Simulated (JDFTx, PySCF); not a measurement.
# The cost of calculations on CH3BF2O

The system is CH3BF2O in a periodic box. A run at the G₀W₀@PBE0 level (8 atoms, 1×1×1 k mesh) needed 41 s in PySCF, on 2 threads of an Arm Neoverse N1, building on an earlier run.

Cell: 8 atoms, edges of 13.000, 11.000 and 13.000 Å, angles of 90°. Single points, computed with PySCF 2.14.0. Settings: Gaussian basis 6-31g* (all-electron); a 1×1×1 k mesh; no spin polarisation; integrals read from an earlier run. Each run used 2 threads of an Arm Neoverse N1.
- RPA@PBE (5 frozen bands; time includes a second solve with a finite-size correction): 41 s; correlation energy −3.618 eV/atom
- G₀W₀@PBE0 (5 frozen bands): 41 s; gap 16.34 eV

No cost ratio is given, because of a start from an earlier run. The 16.34 eV of G₀W₀@PBE0 is a quasiparticle gap; its starting point has 11.26 eV.

The cell is the same as above. Single point with forces, run with JDFTx 1.7.0 (patched build). Settings: plane waves to 1143 eV with PseudoDojo-SR-LDA-0.4.1-standard with smoothed tails; a 1×1×1 k mesh; no spin polarisation. LDA result: gap 7.22 eV, largest force 0.488 eV/Å.

The G₀W₀@PBE0 run was launched with `OMP_NUM_THREADS=2 python -u run.py > log`.

Each time is the wall time of a single run on a shared host, where other jobs can slow it. Gaps lie between the cell's highest filled and lowest empty level on the k mesh. Results belong to these settings; their convergence is not shown here.
